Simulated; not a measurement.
# What PBE and PBE0 cost for CH8InN

CH8InN has 11 atoms, and is taken here with a charge of +1 and with spin multiplicity 2. A run at the PBE0-D4/def2-TZVP level (160 basis functions) needed 16 s, on 4 threads of an Intel Xeon at 2.5 GHz, building on an earlier run. Every run below took under a minute.

Neighbour distances include: In–N 2.39 Å, C–N 1.46 Å, In–H 1.74 Å, N–H 1.02 Å. Single points, computed with an electronic-structure code. Settings: def2-TZVP (160 functions); unrestricted; no search from other starts; core potential; started from an earlier run. Each run used 4 threads of an Intel Xeon at 2.5 GHz.

| Method | Energy (hartree) | Wall time |
| --- | --- | --- |
| PBE-D4 | −287.34570 | 8.6 s |
| r²SCAN-D4 | −287.48435 | 22 s |
| PBE0-D4 | −287.35347 | 16 s |

No ratio to PBE-D4 is drawn for r²SCAN-D4 or PBE0-D4, because of a start from an earlier run.

The PBE0-D4 run was launched with `dft run in.yaml --threads 4 --pin off --events-out ev --progress --plain --max-ram 3916MiB`.

Each time is the wall time of a single run on a host shared with other jobs, which makes it rough. The times of the program are those of a development build of December 2026. The results hold for the settings shown, and need not be converged.
